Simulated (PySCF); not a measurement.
# The cost of calculations on ErCl2

ErCl2 has 3 atoms, and is taken here with a charge of +1 and with spin multiplicity 1. A run at the r²SCAN level (69 basis functions) took 2.7 s in PySCF, on 2 threads of an Arm Neoverse V2, building on an earlier run.

Neighbour distances: Er–Cl 2.35 Å. Single points with forces, computed with PySCF 2.14.0. Settings: Er lcecp-1-SVP with ECP57, Cl def2-SVP (69 functions); density fitting; 11 f electrons in the core, outside the multiplicity; started from an earlier run. Each run used 2 threads of an Arm Neoverse V2.
- TPSS: 2.9 s; energy −958.29352 hartree, HOMO–LUMO gap 3.93 eV
- r²SCAN: 2.7 s; energy −958.21061 hartree, HOMO–LUMO gap 4.44 eV

No ratio is drawn from the two times, because of a start from an earlier run.

The r²SCAN run was launched with `OMP_NUM_THREADS=2 python run.py`.

Each time is the wall time of a single run on a host shared with other jobs, which makes it rough. Results belong to these settings; their convergence is not shown here.
